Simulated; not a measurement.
# Al3H3O6: results and run times by method

Al3H3O6 has 12 atoms, and is taken here as neutral and with spin multiplicity 1. A run at the CCSD(T)/def2-SVP level (153 basis functions) needed 15 s, on 4 threads of an AMD EPYC 9R45 (Zen 5), building on an earlier run. Every run below took under a minute.

Neighbour distances include: Al–Al 3.02 Å, Al–O 1.62 to 1.93 Å, O–O 1.61 Å, Al–H 1.56 Å. Single points, run with an electronic-structure code. Settings: no search from other starts; started from an earlier run. Each one ran with 4 threads of an AMD EPYC 9R45 (Zen 5).

| Method | Basis | Energy (hartree) | Correlation energy (hartree) | HOMO–LUMO gap (eV) | Dipole (D) | Wall time | Notes |
| --- | --- | --- | --- | --- | --- | --- | --- |
| PBE-D4 | def2-TZVP (315 functions) | −1180.10771 | – | – | 8.19 | 6.0 s | also forces |
| r²SCAN-D4 | def2-TZVP (315 functions) | −1180.69138 | – | 0.13 | – | 3.6 s |  |
| B3LYP-D4 | def2-TZVP (315 functions) | −1181.05404 | – | 1.86 | – | 3.2 s |  |
| PBE0-D4 | def2-TZVP (315 functions) | −1180.14764 | – | 2.47 | – | 3.5 s |  |
| ωB97M-V | def2-TZVP (315 functions) | −1180.81875 | – | 7.22 | – | 7.5 s |  |
| CCSD(T) | def2-SVP (153 functions) | −1177.71430 | −1.36324 | – | – | 15 s | 21 frozen orbitals |

No ratio to PBE-D4/def2-TZVP is drawn for the higher levels, since the runs differ in settings.

The CCSD(T)/def2-SVP run was launched with `dft run in.yaml --threads 4 --pin off --events-out ev --progress --plain --max-ram 4787MiB`.

Each time is the wall time of a single run on a shared host, where other jobs can slow it. The program was a development build of December 2026, and later builds may differ in speed. Results belong to these settings; their convergence is not shown here.
